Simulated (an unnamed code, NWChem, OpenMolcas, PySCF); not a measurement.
Timings for PNH4: PBE, CCSD and more

PNH4 (SMILES N=[PH3]) has 6 atoms, and is taken here as neutral and with spin multiplicity 1.

Neighbour distances: P–N 1.54 Å, P–H 1.38 to 1.40 Å, N–H 1.01 Å. Single points, run with the unnamed code. Settings: STO-3G (18 functions). Hardware for each run: 1 thread of an Intel Xeon Platinum 8259CL (Cascade Lake).

Method    Energy (hartree)  Correlation energy (hartree)  Wall time  Notes
BLYP      −393.68616        –                             1.2 s
PBE       −393.51429        –                             1.1 s
r²SCAN    −393.71501        –                             2.3 s
HF        −392.80212        –                             0.14 s
B3LYP     −393.75629        –                             1.2 s
HSE06     −393.55972        –                             1.7 s
ωB97M-V   −393.76519        –                             20 s
B2PLYP    −393.49559        –                             1.8 s      6 frozen orbitals
MP2       −392.89367        −0.09155                      0.16 s     6 frozen orbitals
RPA@PBE   −392.98896        −0.21132                      2.3 s      6 frozen orbitals
CCSD(T)   −392.92618        −0.12406                      0.22 s     6 frozen orbitals
CCSDT     −392.92692        −0.12480                      0.38 s     6 frozen orbitals
CCSDT(Q)  −392.92693        −0.12481                      0.40 s     6 frozen orbitals
CCSDTQ    −392.92688        −0.12476                      4.8 s      6 frozen orbitals
full CI   −392.92684        –                             3.3 s      6 frozen orbitals

At the same numerical settings on the same kind of machine, r²SCAN took about 2.0 times as long as PBE, and ωB97M-V about 17 times. No ratio to PBE is drawn for some of the others, because of different settings, a very short run or possibly different loads on the hosts. CCSDTQ lies 0.70 millihartree below CCSD(T).

The geometry is the same as above. Single points, run with PySCF 2.14.0. Settings: STO-3G (18 functions). Each one ran with 1 thread of an Arm Neoverse V2.

Method   Energy (hartree)  Correlation energy (hartree)  HOMO–LUMO gap (eV)  Dipole (D)  Notes
PBE      −393.51429        –                             6.73                2.78
r²SCAN   −393.71502        –                             7.38                2.92
B3LYP    −393.75629        –                             8.80                3.01
B2PLYP   −393.49559        –                             –                   –           6 frozen orbitals
MP2      −392.89367        −0.09155                      –                   –           6 frozen orbitals
CISD     −392.91679        −0.11467                      –                   –           6 frozen orbitals
CCSD(T)  −392.92618        −0.12406                      –                   –           6 frozen orbitals
CCSDTQ   −392.92688        −0.12476                      –                   –           6 frozen orbitals

CCSDTQ lies 0.70 millihartree below CCSD(T).

The geometry is the same as above. Single points, run with NWChem 7.3.0. Each one ran with 1 thread of an Intel Xeon Platinum 8259CL (Cascade Lake).

Method        Basis                          Energy (hartree)  Correlation energy (hartree)  HOMO–LUMO gap (eV)  Dipole (D)  Notes
HCTH/93       x2c-TZVPall-2c (95 functions)  −399.38569        –                             5.10                2.61        DKH3
rSCAN-D3(BJ)  SBKJC-VDZ (24 functions)       −18.64745         –                             5.50                3.74        core potential; also forces
M05-D3(0)     def2-SVPD (76 functions)       −399.03088        –                             7.26                2.86        DKH3
CCSD          DGauss-TZVP (64 functions)     −397.79241        −0.34198                      –                   –           6 frozen orbitals

No ratio to HCTH/93/x2c-TZVPall-2c is drawn for rSCAN-D3(BJ)/SBKJC-VDZ, M05-D3(0)/def2-SVPD or CCSD/DGauss-TZVP, since the runs differ in settings.

The geometry is the same as above. Single points, run with OpenMolcas 26.06. Settings: STO-3G (18 functions). Each run used 1 thread of an Arm Neoverse V1.

Method  Energy (hartree)  Correlation energy (hartree)  HOMO–LUMO gap (eV)  Dipole (D)  Notes
PBE     −393.51429        –                             6.73                2.78
r²SCAN  −393.71504        –                             7.38                2.92
HF      −392.80212        –                             17.87               3.83
B3LYP   −393.75629        –                             8.80                3.01
B2PLYP  −393.49559        –                             –                   –           6 frozen orbitals
MP2     −392.89367        −0.09155                      –                   –           6 frozen orbitals
CISD    −392.91679        −0.11467                      –                   –           6 frozen orbitals

The CCSD/DGauss-TZVP run was launched with:
    nwchem h4np.nw > h4np.out

Each time is the wall time of a single run on a shared host, where other jobs can slow it. The times of the unnamed code are those of a development build of December 2026. Unless noted, its times include a search for a lower state from other starts. Results belong to these settings; their convergence is not shown here.
